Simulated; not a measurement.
# What PBE and CCSD(T) cost for SiSe2

SiSe2 has 3 atoms, and is taken here as neutral and with spin multiplicity 3, which need not be its ground state. A run at the CCSD(T)/def2-TZVPP level (138 basis functions) finished in 18 s, on 4 threads of an Arm Neoverse V1, building on an earlier run. Every run below took under a minute.

Neighbour distances: Si–Se 2.18 Å. Single points, run with an electronic-structure code. Settings: unrestricted; no search from other starts. Hardware for each run: 4 threads of an Arm Neoverse V1.

| Method | Basis | Energy (hartree) | Correlation energy (hartree) | Wall time | Notes |
| --- | --- | --- | --- | --- | --- |
| LDA | def2-TZVP (133 functions) | −5084.62938 | – | 0.95 s | started from an earlier run |
| PBE-D4 | def2-TZVP (133 functions) | −5091.76072 | – | 1.8 s | started from an earlier run |
| r²SCAN-D4 | def2-TZVP (133 functions) | −5092.57000 | – | 4.5 s | started from an earlier run |
| HF | 6-31G (67 functions) | −5087.85266 | – | 1.2 s |  |
| BHLYP-D4 | def2-TZVP (133 functions) | −5092.59187 | – | 5.0 s | started from an earlier run |
| CAM-B3LYP-D4 | def2-TZVP (133 functions) | −5092.85969 | – | 5.5 s | started from an earlier run |
| PBE0-D4 | def2-TZVP (133 functions) | −5091.92871 | – | 3.8 s | started from an earlier run |
| MP2 | def2-TZVP (133 functions) | −5089.23342 | −0.58601 | 2.6 s | 23 frozen orbitals; started from an earlier run |
| RPA@PBE | def2-TZVP (133 functions) | −5089.52442 | −0.93935 | 2.8 s | 23 frozen orbitals; started from an earlier run |
| CCSD(T) | def2-TZVPP (138 functions) | −5089.28895 | −0.64139 | 18 s | 23 frozen orbitals; started from an earlier run |

No ratio to PBE-D4/def2-TZVP is drawn for the higher levels, because of different settings or a start from an earlier run.

The CCSD(T)/def2-TZVPP run was launched with `dft run in.yaml --threads 4 --pin off --events-out ev --progress --plain --max-ram 3916MiB`.

Times are wall-clock times, each measured once on a shared host, where other jobs can slow it. The times of the program are those of a development build of December 2026. Results belong to these settings; their convergence is not shown here.
